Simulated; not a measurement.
CH4I4OSi: results and run times by method

CH4I4OSi has 11 atoms, and is taken here as neutral and with spin multiplicity 1. A run at the CCSD(T)/def2-TZVPP level needed 32 s, on one NVIDIA H100 GPU and 2 threads of an AMD EPYC 7R13 (Zen 3).

Neighbour distances: Si–I 2.44 to 2.45 Å, C–O 1.40 Å, O–H 0.96 Å, C–H 1.10 to 1.11 Å. No bond of normal length joins SiI4 and CH4O, which come within 3.24 Å. Single points, run with an electronic-structure code. Settings: def2-TZVPP; core potential.

Method     Energy (hartree)  Dipole (D)  Wall time  Hardware                                              Notes
LDA        −1592.55375       1.97        4.8 s      8 threads, Intel Xeon Platinum 8259CL (Cascade Lake)  also forces
PBE-D4     −1595.96654       1.93        4.4 s      8 threads, Intel Xeon Platinum 8259CL (Cascade Lake)  also forces
B97M-V     −1596.11685       1.90        15 s       8 threads, Intel Xeon Platinum 8259CL (Cascade Lake)  also forces
r²SCAN-D4  −1596.66108       2.00        7.5 s      8 threads, Intel Xeon Platinum 8259CL (Cascade Lake)  also forces
B3LYP-D4   −1596.70332       2.04        13 s       8 threads, Intel Xeon Platinum 8259CL (Cascade Lake)  also forces
PBE0-D4    −1596.10086       2.01        11 s       8 threads, Intel Xeon Platinum 8259CL (Cascade Lake)  also forces
ωB97M-V    −1596.14663       2.07        26 s       8 threads, Intel Xeon Platinum 8259CL (Cascade Lake)  also forces
PBE-QIDH   −1595.37662       –           17 s       8 threads, Intel Xeon Platinum 8259CL (Cascade Lake)
MP2        −1593.37940       –           15 s       8 threads, Intel Xeon Platinum 8259CL (Cascade Lake)
CCSD(T)    −1593.33695       –           32 s       1 × NVIDIA H100 + 2 threads, AMD EPYC 7R13 (Zen 3)

On like hardware and at like settings, r²SCAN-D4 took about 1.7 times as long as PBE-D4, and ωB97M-V about 6.0 times. No ratio to PBE-D4 is drawn for PBE-QIDH, MP2 or CCSD(T), since the runs differ in hardware or settings.

The MP2 run was launched with:
    dft run input.yaml --threads 8 --pin off --max-ram 18432MiB --backend cpu --events-out ev --progress --plain --runs-dir out

Each time is the wall time of a single run on a shared host, where other jobs can slow it. Other jobs may have used the GPU too. The times of the program are those of a development build of December 2026. Unless noted, its times include a search for a lower state from other starts. The results hold for the settings shown, and need not be converged.
